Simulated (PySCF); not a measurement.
What B97-D and CAM-B3LYP cost for C5H7Cl

C5H7Cl (SMILES CC1CC=C1Cl) has 13 atoms, and is taken here as neutral and with spin multiplicity 1. A TDDFT calculation at the CAM-B3LYP/def2-SVPD level (183 basis functions) finished in 61 s in PySCF, on 1 thread of an AMD EPYC. Every run below took under five minutes.

Neighbour distances: C–Cl 1.71 Å, C–C 1.34 to 1.56 Å, C–H 1.09 to 1.10 Å. TDDFT calculation with polarisability, run with PySCF 2.14.0 (with in-house routines). Settings: def2-SVPD (183 functions); density fitting; continuum solvent, methanol. CAM-B3LYP (6 singlets) took 61 s on 1 thread of an AMD EPYC. Result: lowest singlet excitation 6.55 eV, HOMO–LUMO gap 9.50 eV.

Another geometry was used too. Neighbour distances: C–Cl 1.71 Å, C–C 1.33 to 1.56 Å, C–H 1.07 to 1.09 Å. NMR calculation with field gradients, run with PySCF 2.14.0 (with in-house routines). Settings: STO-3G (41 functions); density fitting. B97-D took 4.5 s on 1 thread of an Arm Neoverse V2. Result: mean C shielding 166.9 ppm, mean H shielding 30.98 ppm, HOMO–LUMO gap 6.13 eV.

Times are wall-clock times, each measured once on a shared host, where other jobs can slow it. The results hold for the settings shown, and need not be converged.
